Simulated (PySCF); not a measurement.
# C6H11N: results and run times by method

C6H11N (SMILES CC#CCCNC) has 18 atoms, and is taken here as neutral and with spin multiplicity 1. An NMR calculation at the PBE0/pcSseg-1 level (174 basis functions) finished in 24 s in PySCF, on 1 thread of an Arm Neoverse V1.

Neighbour distances: C–N 1.45 Å, C–C 1.20 to 1.54 Å, N–H 1.02 Å, C–H 1.09 to 1.10 Å. NMR calculations, run with PySCF 2.14.0 (with in-house routines). Settings: density fitting. Hardware for each run: 1 thread of an Arm Neoverse V1.

| Method | Basis | Mean C shielding (ppm) | Mean H shielding (ppm) | HOMO–LUMO gap (eV) | Wall time | Notes |
| --- | --- | --- | --- | --- | --- | --- |
| HCTH407 | IGLO-II (220 functions) | 139.5 | 29.80 | 5.13 | 41 s |  |
| PBE | def2-SVP (153 functions) | 148.0 | 29.65 | 5.30 | 32 s | also field gradients |
| PBE0 | pcSseg-1 (174 functions) | 139.3 | 29.57 | 7.50 | 24 s | also field gradients |

No ratio to PBE/def2-SVP is drawn for PBE0/pcSseg-1, since the runs differ in settings.

Times are wall-clock times, each measured once on a shared host, where other jobs can slow it. Results belong to these settings; their convergence is not shown here.
